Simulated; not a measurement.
# C2H2LiSi: results and run times by method

C2H2LiSi has 6 atoms, and is taken here with a charge of −1 and with spin multiplicity 1. A run at the r²SCAN-D4/def2-SVPD level (92 basis functions) needed 6.3 s, on 1 thread of an AMD EPYC (Zen 3). Every run below took under ten seconds.

Neighbour distances include: Si–C 1.81 Å, Li–Si 2.59 Å, C–C 1.25 Å, Li–C 2.30 Å. Single points, run with an electronic-structure code. Each one ran with 1 thread of an AMD EPYC (Zen 3).
- r²SCAN-D4 (def2-SVPD, 92 functions; no search from other starts): 6.3 s; energy −374.07791 hartree
- HF (STO-3G, 26 functions): 0.85 s; energy −368.66132 hartree

No cost ratio is given, since the runs differ in settings.

The r²SCAN-D4/def2-SVPD run was launched with `dft run input.yaml --threads 1 --pin off --max-ram 2610MiB --events-out events.jsonl --progress --plain --runs-dir runs`.

Each time is the wall time of a single run on a host shared with other jobs, which makes it rough. The times of the program are those of a development build of December 2026. Unless noted, its times include a search for a lower state from other starts. Results belong to these settings; their convergence is not shown here.
